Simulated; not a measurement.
# Timings for AlSnH3F: HF and r²SCAN

AlSnH3F has 6 atoms, and is taken here as neutral and with spin multiplicity 2. A run at the r²SCAN-D4/def2-SVP level (73 basis functions) took 8.1 s, on 1 thread of an Arm Neoverse N1. Every run below took under ten seconds.

Neighbour distances: Al–Sn 2.63 Å, Al–F 1.67 Å, Al–H 1.57 Å. No bond of normal length joins AlSnHF, H and H, which come within 0.89 Å. Single points, run with an electronic-structure code. Settings: unrestricted. Each run used 1 thread of an Arm Neoverse N1.
- r²SCAN-D4 (def2-SVP, 73 functions; no search from other starts; core potential): 8.1 s; energy −558.22723 hartree
- HF (STO-3G, 44 functions): 3.9 s; energy −6301.98107 hartree

No cost ratio is given, since the runs differ in settings.

The r²SCAN-D4/def2-SVP run was launched with `dft run input.yaml --threads 1 --pin off --max-ram 2610MiB --events-out events.jsonl --progress --plain --runs-dir runs`.

Times are wall-clock times, each measured once on a host shared with other jobs, which makes it rough. The times of the program are those of a development build of December 2026. Unless noted, its times include a search for a lower state from other starts. Results belong to these settings; their convergence is not shown here.
